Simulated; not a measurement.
# What PBE and HSE06 cost for Mo23AlHS48

The system is a supercell of composition Mo23AlHS48 with a charge of +1 per cell. A run at the HSE06 level (73 atoms, 1×1×1 shifted k mesh) finished in 77 s, on one NVIDIA H100 GPU and 4 threads of an AMD EPYC 7R13 (Zen 3), building on an earlier run. Every run below took under five minutes.

Cell: 73 atoms, edges of 10.816, 10.816 and 12.083 Å, angles of 90°, 90° and 120°, 16.77 Å³ per atom. Single points with forces, run with an electronic-structure code. Settings: spin-polarised; total moment held. Each run used one NVIDIA H100 GPU and 4 threads of an AMD EPYC 7R13 (Zen 3).

| Method | Basis | k mesh | Gap (eV) | Largest force (eV/Å) | Net moment (μB) | Wall time | Notes |
| --- | --- | --- | --- | --- | --- | --- | --- |
| PBE | PAW (an earlier set), 420 eV | 2×2×2 shifted | 0.12 | 0.169 | 1.00 | 30 s | started from an earlier run; also populations, field gradients and analysis of states |
| r²SCAN | PAW (an earlier set), 500 eV | 1×1×1 shifted | 0.29 | 0.346 | 1.00 | 11 s |  |
| HSE06 | PAW (an earlier set), 420 eV | 1×1×1 shifted | – | 0.578 | – | 77 s | started from an earlier run; also populations, field gradients and analysis of states |

No ratio to PBE is drawn for r²SCAN or HSE06, since the runs differ in settings. At one k point in this cell, the results of HSE06 may be off.

Times are wall-clock times, each measured once on a shared host, where other jobs can slow it. Other jobs may have used the GPU too. The times of the program are those of a development build of December 2026. With spin, its times can include a search for a lower state. Gaps lie between the cell's highest filled and lowest empty level on the k mesh. Results belong to these settings; their convergence is not shown here.
